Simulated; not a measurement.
# The cost of calculations on SnTe2

The system is a periodic cell of composition SnTe2. A run at the r²SCAN level (6 atoms, 6×6×6 k mesh) needed 25 s, on 1 thread of an AMD EPYC 9R45 (Zen 5).

Cell: 6 atoms, edges of 6.355, 6.355 and 6.958 Å, angles of 123.2°, 123.2° and 66.4°, 32.43 Å³ per atom. Single points with forces and stress, run with an electronic-structure code. Settings: a 6×6×6 k mesh; no spin polarisation. Each one ran with 1 thread of an AMD EPYC 9R45 (Zen 5).
- PBE (plane waves to 420 eV with PAW; also bands on a path, DOS, Bader charges, populations and fields on a grid): 75 s; no gap, pressure 0.0 GPa, largest force 0.003 eV/Å
- r²SCAN (plane waves to 500 eV with PAW): 25 s; no gap, pressure −0.5 GPa, largest force 0.207 eV/Å

No cost ratio is given, since the runs differ in settings.

The r²SCAN run was launched with `dft run input.yaml --threads 1 --pin off --max-ram 2560MiB --backend cpu --events-out ev --progress --plain --runs-dir out`.

Times are wall-clock times, each measured once on a shared host, where other jobs can slow it. The times of the program are those of a development build of December 2026. The results hold for the settings shown, and need not be converged.
